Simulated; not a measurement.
# CH3MgO: results and run times by method

CH3MgO (SMILES [CH2][O][MgH]) has 6 atoms, and is taken here as neutral and with spin multiplicity 2. A run at the CCSD(T)/def2-TZVPP level (136 basis functions) took 72 s, on 2 threads of an Arm Neoverse V1. Every run below took under five minutes.

Neighbour distances: Mg–O 1.78 Å, C–O 1.32 Å, Mg–H 1.69 Å, C–H 1.09 Å. The geometry need not be a minimum. Single points, computed with an electronic-structure code. Settings: def2-TZVPP (136 functions); unrestricted. Each run used 2 threads of an Arm Neoverse V1.
- PBE-D4: 2.3 s; energy −314.95651 hartree
- r²SCAN-D4: 4.4 s; energy −315.12922 hartree
- B3LYP-D4: 2.4 s; energy −315.24849 hartree
- PBE0-D4: 2.5 s; energy −314.97917 hartree
- ωB97M-V: 8.5 s; energy −315.15565 hartree
- CCSD(T) (3 frozen orbitals): 72 s; energy −314.73595 hartree, correlation energy −0.63145 hartree

No ratio to PBE-D4 is drawn for the higher levels, because of different settings or searches for a lower state.

The CCSD(T) run was launched with `dft run in.yaml --threads 2 --pin off --events-out ev --progress --plain --max-ram 4352MiB`.

Each time is the wall time of a single run on a shared host, where other jobs can slow it. The program was a development build of December 2026, and later builds may differ in speed. Unless noted, its times include a search for a lower state from other starts. Results belong to these settings; their convergence is not shown here.
